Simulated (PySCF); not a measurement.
# What ωB97X-D and PBE0 cost for C7H12O

C7H12O (SMILES C=CC(=C)OC(C)C) has 20 atoms, and is taken here as neutral and with spin multiplicity 1. An NMR calculation at the PBE0/pcSseg-1 level (196 basis functions) needed 83 s in PySCF, on 1 thread of an Intel Xeon at 2.5 GHz.

Neighbour distances: C–O 1.36 to 1.42 Å, C–C 1.33 to 1.53 Å, C–H 1.07 to 1.10 Å. NMR calculation, run with PySCF 2.14.0 (with in-house routines). Settings: pcSseg-1 (196 functions); density fitting. PBE0 took 83 s on 1 thread of an Intel Xeon at 2.5 GHz. Result: mean C shielding 94.1 ppm, mean H shielding 28.39 ppm, HOMO–LUMO gap 5.89 eV.

Another geometry was used too. Neighbour distances: C–O 1.35 to 1.42 Å, C–C 1.34 to 1.52 Å, C–H 1.09 to 1.11 Å. TDDFT calculation with polarisability, run with PySCF 2.14.0 (with in-house routines). Settings: def2-SVPD (259 functions); density fitting; continuum solvent, benzene. ωB97X-D (6 singlets) took 2.0 min on 1 thread of an Intel Xeon at 2.5 GHz. Result: lowest singlet excitation 5.36 eV, HOMO–LUMO gap 9.25 eV.

Each time is the wall time of a single run on a shared host, where other jobs can slow it. Results belong to these settings; their convergence is not shown here.
